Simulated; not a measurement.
# How long does r²SCAN take for C4HFN2S?

C4HFN2S (SMILES C#Cc1nsc(F)n1) has 9 atoms, and is taken here as neutral and with spin multiplicity 1. A run at the r²SCAN-D4/def2-SVP level (121 basis functions) needed 2.3 s, on 2 threads of an Intel Xeon at 2.7 GHz.

Neighbour distances include: N–S 1.62 Å, C–S 1.75 Å, C–F 1.31 Å, C–N 1.28 to 1.36 Å. Single points, computed with an electronic-structure code. Each run used 2 threads of an Intel Xeon at 2.7 GHz.
- r²SCAN-D4 (def2-SVP, 121 functions; no search from other starts): 2.3 s; energy −759.85709 hartree
- HF (STO-3G, 45 functions): 0.49 s; energy −748.77567 hartree

No ratio is drawn from the two times, since the runs differ in settings.

The r²SCAN-D4/def2-SVP run was launched with `dft run input.yaml --threads 2 --pin off --max-ram 4350MiB --events-out events.jsonl --progress --plain --runs-dir runs`.

Each time is the wall time of a single run on a host shared with other jobs, which makes it rough. The program was a development build of December 2026, and later builds may differ in speed. Unless noted, its times include a search for a lower state from other starts. The results hold for the settings shown, and need not be converged.
